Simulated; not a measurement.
# What PBE and r²SCAN cost for Sr2MgSe3

The system is a crystal of composition Sr2MgSe3. A run at the r²SCAN level (6 atoms, 8×8×8 k mesh) needed 28 s, on 2 threads of an Arm Neoverse V2.

Cell: 6 atoms, space group I4/mmm, edges of 9.448 Å, angles of 153.6°, 153.6° and 37.7°, 27.79 Å³ per atom. Single points with forces, stress and bands on a path, run with an electronic-structure code. Settings: an 8×8×8 k mesh; no spin polarisation. Each run used 2 threads of an Arm Neoverse V2.

| Method | Basis | Gap (eV) | Pressure (GPa) | Largest force (eV/Å) | Wall time |
| --- | --- | --- | --- | --- | --- |
| PBE | PAW, 420 eV | 1.88 | 0.6 | 0.009 | 13 s |
| r²SCAN | PAW, 500 eV | 2.59 | 0.0 | 0.003 | 28 s |

No cost ratio is given, since the runs differ in settings.

The r²SCAN run was launched with `dft run input.yaml --threads 2 --pin off --max-ram 3686MiB --backend cpu --events-out ev --progress --plain --runs-dir out`.

Each time is the wall time of a single run on a host shared with other jobs, which makes it rough. The times of the program are those of a development build of December 2026. Gaps are read on the k mesh, which can miss the band edges. The results hold for the settings shown, and need not be converged.
